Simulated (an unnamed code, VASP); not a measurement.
# Timings for ZrPdSe3: PBEsol and r²SCAN

The system is a crystal of composition ZrPdSe3. A relaxation of cell and atoms at the r²SCAN+rVV10 level (10 atoms, 6×6×6 k mesh) needed 9.4 min in the unnamed code, on 2 threads of an AMD EPYC 7R13 (Zen 3).

Starting cell: 10 atoms, space group R-3, edges of 6.506, 6.506 and 6.994 Å, angles of 90°, 117.7° and 120°, 21.63 Å³ per atom. Relaxation of cell and atoms, computed with the unnamed code. Further output: fields on a grid. Settings: plane waves to 500 eV with PAW; a 6×6×6 k mesh; no spin polarisation. r²SCAN+rVV10 took 9.4 min on 2 threads of an AMD EPYC 7R13 (Zen 3). Result: relaxed volume 22.19 Å³/atom, no gap.

The cell is the same as at the start above. Single point with forces and stress, run with VASP 6.6.1. Settings: plane waves to 500 eV with PAW (Pd, Se, Zr_sv); a 4×4×4 k mesh; no spin polarisation; PBEsol with 1 MPI rank on an AMD EPYC (Zen 5). Result: no gap, pressure 0.2 GPa, largest force 0.011 eV/Å.

The r²SCAN+rVV10 run was launched with `dft run input.yaml --threads 2 --pin off --max-ram 20275MiB --backend cpu --events-out ev --progress --plain --runs-dir out`.

Each time is the wall time of a single run on a shared host, where other jobs can slow it. The times of the unnamed code are those of a development build of December 2026. The results hold for the settings shown, and need not be converged.
